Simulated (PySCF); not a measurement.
What ωB97X and TPSSh cost for FeF2

FeF2 has 3 atoms, and is taken here with a charge of +1 and with spin multiplicity 6, which need not be its ground state. A run at the TPSSh-D3(BJ)/ma-def2-SVP level (71 basis functions) needed 26 s in PySCF, on 1 thread of an Arm Neoverse V1. Every run below took under a minute.

Neighbour distances: Fe–F 1.74 Å. Single points, run with PySCF 2.14.0 (with in-house routines). Settings: ma-def2-SVP (71 functions); unrestricted; density fitting. Each one ran with 1 thread of an Arm Neoverse V1.

Method        Energy (hartree)  Wall time
TPSSh-D3(BJ)  −1462.78423       26 s
ωB97X-D3(BJ)  −1462.72172       17 s

No ratio is drawn from the two times, since the runs differ in settings.

Times are wall-clock times, each measured once on a host shared with other jobs, which makes it rough. Results belong to these settings; their convergence is not shown here.
